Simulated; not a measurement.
# CoCdCl4: results and run times by method

The system is a crystal of composition CoCdCl4. A run at the r²SCAN level (6 atoms, 6×6×6 k mesh) needed 6.7 min, on 1 thread of an Arm Neoverse V1. Every run below took under ten minutes.

Cell: 6 atoms, space group Cmmm, edges of 5.713, 5.713 and 7.141 Å, angles of 90°, 90° and 95.5°, 38.66 Å³ per atom. Single points with forces, stress and populations, computed with an electronic-structure code. Settings: a 6×6×6 k mesh; spin-polarised. Each one ran with 1 thread of an Arm Neoverse V1.

| Method | Basis | Gap (eV) | Pressure (GPa) | Largest force (eV/Å) | Net moment (μB) | Wall time | Notes |
| --- | --- | --- | --- | --- | --- | --- | --- |
| PBE | PAW, 420 eV | 0.43 | 0.0 | 0.009 | 3.00 | 6.2 min | also bands on a path, DOS and Bader charges |
| r²SCAN | PAW, 500 eV | 1.59 | −0.5 | 0.108 | 3.00 | 6.7 min |  |

No cost ratio is given, since the runs differ in settings.

The r²SCAN run was launched with `dft run input.yaml --threads 1 --pin off --max-ram 2560MiB --backend cpu --events-out ev --progress --plain --runs-dir out`.

Times are wall-clock times, each measured once on a host shared with other jobs, which makes it rough. The program was a development build of December 2026, and later builds may differ in speed. With spin, its times can include a search for a lower state. Gaps are read on the k mesh, which can miss the band edges. Some runs may not have reached the lowest state. The results hold for the settings shown, and need not be converged.
